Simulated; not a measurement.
# Timings for BSnH5: PBE, CCSD(T) and more

BSnH5 (SMILES [BH2][SnH3]) has 7 atoms, and is taken here as neutral and with spin multiplicity 1. A run at the CCSD(T)/def2-TZVPP level (151 basis functions) needed 22 s, on 2 threads of an Arm Neoverse V1.

Neighbour distances: B–Sn 2.24 Å, Sn–H 1.71 Å, B–H 1.19 Å. Single points, run with an electronic-structure code. Settings: def2-TZVPP (151 functions); core potential. Hardware for each run: 2 threads of an Arm Neoverse V1.

| Method | Energy (hartree) | Correlation energy (hartree) | HOMO–LUMO gap (eV) | Wall time | Notes |
| --- | --- | --- | --- | --- | --- |
| PBE-D4 | −242.03038 | – | – | 1.4 s |  |
| r²SCAN-D4 | −242.14854 | – | – | 2.5 s |  |
| B3LYP-D4 | −242.18504 | – | – | 1.7 s |  |
| PBE0-D4 | −242.05558 | – | 5.45 | 1.6 s |  |
| ωB97M-V | −242.00918 | – | – | 5.5 s |  |
| CCSD(T) | −241.37620 | −0.48482 | – | 22 s | 5 frozen orbitals |

With matching settings and hardware, r²SCAN-D4 took about 1.8 times as long as PBE-D4, ωB97M-V about 4.0 times and CCSD(T) about 16 times.

The CCSD(T) run was launched with `dft run in.yaml --threads 2 --pin off --events-out ev --progress --plain --max-ram 4352MiB`.

Times are wall-clock times, each measured once on a shared host, where other jobs can slow it. The times of the program are those of a development build of December 2026. Unless noted, its times include a search for a lower state from other starts. The results hold for the settings shown, and need not be converged.
